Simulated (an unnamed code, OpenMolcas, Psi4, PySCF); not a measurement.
# What PBE and CCSDTQ cost for TiH4

TiH4 has 5 atoms, and is taken here as neutral and with spin multiplicity 1. A run at the CCSDTQ/def2-SVP level (51 basis functions) took 41 s in the unnamed code, on one NVIDIA H100 GPU and 2 threads of an AMD EPYC 7R13 (Zen 3).

Neighbour distances: Ti–H 1.98 Å. Single points, run with the unnamed code.

| Method | Basis | Energy (hartree) | Correlation energy (hartree) | Wall time | Hardware | Notes |
| --- | --- | --- | --- | --- | --- | --- |
| PBE | def2-TZVPP (120 functions) | −851.44437 | – | 19 s | 1 × NVIDIA H100 + 2 threads, AMD EPYC 7R13 (Zen 3) | unrestricted |
| revPBE | def2-TZVPP (120 functions) | −851.58613 | – | 13 s | 1 × NVIDIA H100 + 2 threads, AMD EPYC 7R13 (Zen 3) | unrestricted |
| r²SCAN | def2-TZVPP (120 functions) | −851.64304 | – | 36 s | 1 × NVIDIA H100 + 2 threads, AMD EPYC 7R13 (Zen 3) | unrestricted |
| HF | def2-TZVPP (120 functions) | −850.58165 | – | 64 s | 1 thread, AMD EPYC 7R13 (Zen 3) | unrestricted |
| B3LYP | def2-TZVPP (120 functions) | −851.70288 | – | 26 s | 1 × NVIDIA H100 + 2 threads, AMD EPYC 7R13 (Zen 3) | unrestricted |
| PBE0 | def2-TZVPP (120 functions) | −851.46270 | – | 20 s | 1 × NVIDIA H100 + 2 threads, AMD EPYC 7R13 (Zen 3) | unrestricted |
| ωB97M-V | def2-TZVPP (120 functions) | −851.58519 | – | 28 s | 1 × NVIDIA H100 + 2 threads, AMD EPYC 7R13 (Zen 3) | unrestricted |
| B2PLYP | def2-TZVPP (120 functions) | −851.40298 | – | 24 s | 1 × NVIDIA H100 + 2 threads, AMD EPYC 7R13 (Zen 3) | 9 frozen orbitals; unrestricted |
| RPA@PBE | def2-TZVPP (120 functions) | −850.87503 | −0.35298 | 20 s | 1 × NVIDIA H100 + 2 threads, AMD EPYC 7R13 (Zen 3) | 9 frozen orbitals; unrestricted |
| CCSD(T) | def2-TZVPP (120 functions) | −850.72728 | −0.21307 | 2.7 min | 1 thread, AMD EPYC 7R13 (Zen 3) | 9 frozen orbitals |
| CCSDT(Q) | def2-TZVPP (120 functions) | −850.73330 | −0.21909 | 3.1 min | 1 × NVIDIA H100 + 2 threads, AMD EPYC 7R13 (Zen 3) | 9 frozen orbitals |
| CCSDTQ | def2-SVP (51 functions) | −850.57985 | −0.18530 | 41 s | 1 × NVIDIA H100 + 2 threads, AMD EPYC 7R13 (Zen 3) | 9 frozen orbitals |

No ratio to PBE/def2-TZVPP is drawn for the higher levels, because of different hardware or settings or searches for a lower state. ⟨S²⟩ of the unrestricted determinant reaches 1.98, against 0.00 for a pure spin state. CCSDT(Q)/def2-TZVPP lies 6.02 millihartree below CCSD(T)/def2-TZVPP. The T1 diagnostic reaches 0.087, so coupled cluster is less dependable here than usual. A busy host probably lengthened several of these runs.

Another geometry was used too. Neighbour distances: Ti–H 1.73 Å. Single points, run with PySCF 2.14.0. Each run used 1 thread of an Intel Xeon at 2.5 GHz (Skylake/Cascade Lake).

| Method | Basis | Energy (hartree) | Correlation energy (hartree) | HOMO–LUMO gap (eV) | Notes |
| --- | --- | --- | --- | --- | --- |
| PBE | def2-SVP (51 functions) | −851.39102 | – | 3.04 | also forces |
| HF | def2-SVP (51 functions) | −850.47264 | – | 13.50 | also forces |
| PBE0 | def2-SVP (51 functions) | −851.40257 | – | 5.87 | also forces |
| MP2 | def2-SVP (51 functions) | −850.78014 | −0.30750 | – | 5 frozen orbitals; also forces |
| CCSD | 3-21G (35 functions) | −846.66727 | −0.25819 | – | 5 frozen orbitals |

No ratio to PBE/def2-SVP is drawn for PBE0/def2-SVP, MP2/def2-SVP or CCSD/3-21G, because of different settings or possibly different loads on the hosts. A busy host probably lengthened several of these runs.

The geometry is the same as just above. Single points, run with Psi4 1.11.

| Method | Basis | Energy (hartree) | Correlation energy (hartree) | HOMO–LUMO gap (eV) | Hardware | Notes |
| --- | --- | --- | --- | --- | --- | --- |
| SVWN5 | def2-SVP (51 functions) | −849.53031 | – | 2.75 | 1 thread, Intel Xeon Platinum 8375C (Ice Lake) | also forces |
| HSE06 | aug-cc-pVDZ (95 functions) | −851.55351 | – | 4.95 | 1 thread, AMD EPYC 9R45 (Zen 5) | also forces |
| CCSD(T) | pcSseg-1 (65 functions) | −850.65947 | −0.18105 | – | 1 thread, Intel Xeon Platinum 8375C (Ice Lake) | 9 frozen orbitals; density fitting; density fitting for correlation |

No ratio to SVWN5/def2-SVP is drawn for HSE06/aug-cc-pVDZ or CCSD(T)/pcSseg-1, since the runs differ in hardware or settings.

The geometry is the same as just above. Single points, computed with OpenMolcas 26.06. Each one ran with 1 thread of an Arm Neoverse V2.

| Method | Basis | Energy (hartree) | Correlation energy (hartree) | HOMO–LUMO gap (eV) | Notes |
| --- | --- | --- | --- | --- | --- |
| PBE | def2-SVP (51 functions) | −851.39101 | – | 3.04 | also forces |
| HF | def2-SVP (51 functions) | −850.47264 | – | 13.50 | also forces |
| PBE0 | def2-SVP (51 functions) | −851.40257 | – | 5.87 | also forces |
| MP2 | def2-SVP (51 functions) | −850.78014 | −0.30750 | – | 5 frozen orbitals |
| CCSD | 3-21G (35 functions) | −846.66727 | −0.25819 | – | 5 frozen orbitals |

On like hardware and at like settings, PBE0/def2-SVP took about as long as PBE/def2-SVP. No ratio to PBE/def2-SVP is drawn for MP2/def2-SVP or CCSD/3-21G, since the runs differ in settings.

The CCSDTQ/def2-SVP run was launched with `dft run in.yaml --threads 2 --pin off --events-out ev --progress --plain --max-ram 23808MiB --backend cuda --devices 0, --max-vram 18GiB`.

Each time is the wall time of a single run on a host shared with other jobs, which makes it rough. Other jobs may have used the GPU too. The times of the unnamed code are those of a development build of December 2026. Unless noted, its times include a search for a lower state from other starts. The results hold for the settings shown, and need not be converged.
